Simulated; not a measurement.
# The cost of calculations on P16HO23

The system is a supercell of composition P16HO23 with a charge of +1 per cell. A run at the r²SCAN level (40 atoms, 3×3×3 k mesh) took 6.1 min, on 1 thread of an Arm Neoverse V2.

Starting cell: 40 atoms, edges of 10.422, 7.974 and 10.176 Å, angles of 68.9°, 61.8° and 65.6°, 16.60 Å³ per atom. Relaxation of the atoms, run with an electronic-structure code. Further output: populations, fields on a grid and field gradients. Settings: plane waves to 420 eV with PAW; a 3×3×3 k mesh; no spin polarisation. PBE took 15 min on 1 thread of an Arm Neoverse V2. Result: gap 2.10 eV.

Cell: 40 atoms, edges of 10.422, 7.974 and 10.176 Å, angles of 68.9°, 61.8° and 65.6°, 16.60 Å³ per atom. Its atoms' positions may differ from those above. Single point with forces, stress, populations and field gradients, run with an electronic-structure code. Settings: plane waves to 500 eV with PAW; a 3×3×3 k mesh; no spin polarisation. r²SCAN took 6.1 min on 1 thread of an Arm Neoverse V2. Result: gap 2.29 eV, largest force 0.588 eV/Å.

The forces show that the atoms are well away from equilibrium.

The r²SCAN run was launched with `dft run input.yaml --threads 1 --pin off --max-ram 3072MiB --backend cpu --events-out ev --progress --plain --runs-dir out`.

Each time is the wall time of a single run on a host shared with other jobs, which makes it rough. The program was a development build of December 2026, and later builds may differ in speed. Gaps lie between the cell's highest filled and lowest empty level on the k mesh. Results belong to these settings; their convergence is not shown here.
